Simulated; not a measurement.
# How long does CCSD(T) take for GaPO2?

GaPO2 (SMILES [O]1[P]2[O][Ga]12) has 4 atoms, and is taken here as neutral and with spin multiplicity 1. A run at the CCSD(T)/def2-TZVPP level (152 basis functions) needed 39 s, on 1 thread of an Intel Xeon Platinum 8375C (Ice Lake). Every run below took under a minute.

Neighbour distances: Ga–P 2.75 Å, Ga–O 2.16 Å, P–O 1.55 Å. Single points, run with an electronic-structure code. Each run used 1 thread of an Intel Xeon Platinum 8375C (Ice Lake).
- PBE0 (def2-TZVPD, 177 functions; also forces): 6.9 s; energy −2416.28969 hartree, HOMO–LUMO gap 4.58 eV, dipole 0.36 D
- CCSD(T) (def2-TZVPP, 152 functions; 16 frozen orbitals): 39 s; energy −2414.73255 hartree, correlation energy −0.84769 hartree

No cost ratio is given, since the runs differ in settings.

Another geometry was used too. Neighbour distances: Ga–P 2.81 Å, Ga–O 2.22 Å, P–O 1.52 Å. Single point, run with an electronic-structure code. Settings: def2-SVP (78 functions); no search from other starts. r²SCAN-D4 took 1.3 s on 1 thread of an Intel Xeon Platinum 8375C (Ice Lake). Result: energy −2416.15254 hartree, HOMO–LUMO gap 3.36 eV.

The CCSD(T)/def2-TZVPP run was launched with `dft run input.yaml --threads 1 --pin off --max-ram 2610MiB --events-out events.jsonl --progress --plain --runs-dir runs`.

Each time is the wall time of a single run on a host shared with other jobs, which makes it rough. The times of the program are those of a development build of December 2026. Unless noted, its times include a search for a lower state from other starts. Results belong to these settings; their convergence is not shown here.
